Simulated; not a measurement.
# The cost of calculations on Nb3In

The system is a crystal of composition Nb3In. A relaxation of cell and atoms at the r²SCAN level (4 atoms, 6×6×4 k mesh) took 48 s, on 1 thread of a virtual AMD Turin (Zen 5).

Starting cell: 4 atoms, space group P6/mmm, edges of 4.407, 4.407 and 4.651 Å, angles of 90°, 90° and 120°, 19.56 Å³ per atom. Relaxations of cell and atoms, run with an electronic-structure code. Settings: a 6×6×4 k mesh; no spin polarisation.

| Method | Basis | Relaxed volume (Å³/atom) | Gap (eV) | Wall time | Hardware |
| --- | --- | --- | --- | --- | --- |
| PBE | PAW, 420 eV | 25.95 | none | 9.7 s | 1 thread, Intel Xeon 6975P-C (Granite Rapids) |
| r²SCAN | PAW, 500 eV | 25.62 | none | 48 s | 1 thread, virtual AMD Turin (Zen 5) |

No cost ratio is given, since the runs differ in hardware and settings.

The r²SCAN run was launched with `dft run input.yaml --threads 1 --pin off --max-ram 3072MiB --backend cpu --events-out ev --progress --plain --runs-dir out`.

Each time is the wall time of a single run on a host shared with other jobs, which makes it rough. The times of the program are those of a development build of December 2026. The results hold for the settings shown, and need not be converged.
